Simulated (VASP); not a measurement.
# Timings for Rb3Zn2: PBE and r²SCAN

The system is a crystal of composition Rb3Zn2. A run at the r²SCAN level (5 atoms, 6×6×6 k mesh) took 16 min in VASP, with 1 MPI rank on an Intel Xeon.

Cell: 5 atoms, space group R-3m, edges of 6.432 Å, angles of 82.6°, 51.98 Å³ per atom. Single points with forces and stress, computed with VASP 6.6.1. Settings: a 6×6×6 k mesh; no spin polarisation. Each one ran with 1 MPI rank on an Intel Xeon.

| Method | Basis | Gap (eV) | Pressure (GPa) | Largest force (eV/Å) | Wall time | Notes |
| --- | --- | --- | --- | --- | --- | --- |
| PBE | PAW (Rb_sv, Zn), 500 eV | none | 0.0 | 0.013 | 2.8 min | also fields on a grid |
| r²SCAN | PAW (Rb_sv, Zn), 550 eV | none | −0.3 | 0.195 | 16 min |  |

No ratio is drawn from the two times, since the runs differ in settings. The time of r²SCAN includes a first step with PBE, which took 3.7 min.

Each step of the r²SCAN run was launched with `mpirun -np 1 vasp_std > vasp.out`.

Times are wall-clock times, each measured once on a host shared with other jobs, which makes it rough. Results belong to these settings; their convergence is not shown here.
